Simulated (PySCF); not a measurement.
Timings for C16H10N2O2: PBE, B3LYP and more

C16H10N2O2 (SMILES c1ccc2c(c1)c1cc3c(cc1c1nccn21)OCO3) has 30 atoms, and is taken here as neutral and with spin multiplicity 1. An NMR calculation at the B3LYP/pcSseg-1 level (390 basis functions) finished in 13 min in PySCF, on 1 thread of an Intel Xeon Platinum 8259CL (Cascade Lake).

Neighbour distances: C–O 1.37 to 1.41 Å, C–N 1.32 to 1.38 Å, C–C 1.36 to 1.45 Å, C–H 1.07 to 1.10 Å. NMR calculations, computed with PySCF 2.14.0 (with in-house routines). Settings: pcSseg-1 (390 functions); density fitting. Each one ran with 1 thread of an Intel Xeon Platinum 8259CL (Cascade Lake).

Method  Mean C shielding (ppm)  Mean H shielding (ppm)  HOMO–LUMO gap (eV)  Wall time
PBE     56.3                    23.89                   2.87                13 min
B3LYP   52.5                    24.09                   4.19                13 min
PBE0    58.4                    23.87                   4.52                5.6 min

No ratio to PBE is drawn for B3LYP or PBE0, because of possibly different loads on the hosts. A busy host probably lengthened the runs of PBE and B3LYP.

Each time is the wall time of a single run on a host shared with other jobs, which makes it rough. Results belong to these settings; their convergence is not shown here.
